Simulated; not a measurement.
What HF and PBE0-DH cost for CH3BBrN

CH3BBrN has 7 atoms, and is taken here with a charge of +1 and with spin multiplicity 2. A run at the PBE0-DH/def2-TZVPD level (195 basis functions) finished in 70 s, on 2 threads of an Arm Neoverse V2.

Neighbour distances include: B–Br 1.88 Å, C–N 1.48 Å, B–N 1.34 Å, B–C 1.55 Å. Single point with forces, run with an electronic-structure code. Settings: def2-TZVPD (195 functions); unrestricted. PBE0-DH (12 frozen orbitals) took 70 s on 2 threads of an Arm Neoverse V2. Result: energy −2692.83238 hartree.

Another geometry was used too. Neighbour distances include: B–Br 1.91 Å, C–N 1.43 Å, B–N 1.35 Å, B–C 1.56 Å. The geometry need not be a minimum. Single point with forces, run with an electronic-structure code. Settings: ANO-RCC-VTZP (175 functions); unrestricted; density fitting. HF took 19 s on 2 threads of an Arm Neoverse V2. Result: energy −2722.97036 hartree.

The PBE0-DH/def2-TZVPD run was launched with:
    dft run in.yaml --threads 2 --pin off --events-out ev --progress --plain --max-ram 4352MiB

Each time is the wall time of a single run on a shared host, where other jobs can slow it. The times of the program are those of a development build of December 2026. Unless noted, its times include a search for a lower state from other starts. Results belong to these settings; their convergence is not shown here.
